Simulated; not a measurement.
# What PBE and PBE0 cost for TiAl3

TiAl3 has 4 atoms, and is taken here with a charge of +1 and with spin multiplicity 3, which need not be its ground state. A run at the PBE0-D4/def2-TZVP level (156 basis functions) took 17 s, on 4 threads of an Intel Xeon Platinum 8259CL (Cascade Lake). Every run below took under a minute.

Neighbour distances: Ti–Al 2.65 to 2.71 Å, Al–Al 2.57 to 2.84 Å. Single points, run with an electronic-structure code. Settings: def2-TZVP (156 functions); unrestricted; no search from other starts. Each run used 4 threads of an Intel Xeon Platinum 8259CL (Cascade Lake).
- PBE-D4 (started from an earlier run): 7.0 s; energy −1575.84778 hartree
- r²SCAN-D4 (started from an earlier run): 16 s; energy −1576.33876 hartree
- PBE0-D4: 17 s; energy −1575.91114 hartree

No ratio to PBE-D4 is drawn for r²SCAN-D4 or PBE0-D4, because of different settings or a start from an earlier run. ⟨S²⟩ of the unrestricted determinant reaches 2.63, against 2.00 for a pure spin state.

The PBE0-D4 run was launched with `dft run in.yaml --threads 4 --pin off --events-out ev --progress --plain --max-ram 3916MiB`.

Times are wall-clock times, each measured once on a host shared with other jobs, which makes it rough. The program was a development build of December 2026, and later builds may differ in speed. The results hold for the settings shown, and need not be converged.
